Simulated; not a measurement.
# The cost of calculations on CSi3

CSi3 has 4 atoms, and is taken here with a charge of −1 and with spin multiplicity 2. A run at the CCSD(T)/def2-TZVPD level (166 basis functions) took 49 s, on 4 threads of an Arm Neoverse V2, building on an earlier run. Every run below took under a minute.

Neighbour distances: Si–Si 2.34 to 2.36 Å, Si–C 1.82 Å. Single points, computed with an electronic-structure code. Settings: def2-TZVPD (166 functions); unrestricted; no search from other starts; started from an earlier run. Each one ran with 4 threads of an Arm Neoverse V2.

| Method | Energy (hartree) | Correlation energy (hartree) | Wall time | Notes |
| --- | --- | --- | --- | --- |
| PBE-D4 | −906.05144 | – | 2.6 s |  |
| r²SCAN-D4 | −906.42061 | – | 13 s |  |
| PBE0-D4 | −906.11199 | – | 7.5 s |  |
| CCSD(T) | −905.08399 | −0.53780 | 49 s | 16 frozen orbitals |

No ratio to PBE-D4 is drawn for r²SCAN-D4, PBE0-D4 or CCSD(T), because of different settings or a start from an earlier run. The highest filled level lies above zero in at least one run, where the extra charge is then held only by the finite basis. ⟨S²⟩ of the unrestricted determinant reaches 1.47, against 0.75 for a pure spin state. The T1 diagnostic reaches 0.079, so coupled cluster is less dependable here than usual.

The CCSD(T) run was launched with `dft run in.yaml --threads 4 --pin off --events-out ev --progress --plain --max-ram 3916MiB`.

Times are wall-clock times, each measured once on a host shared with other jobs, which makes it rough. The program was a development build of December 2026, and later builds may differ in speed. The results hold for the settings shown, and need not be converged.
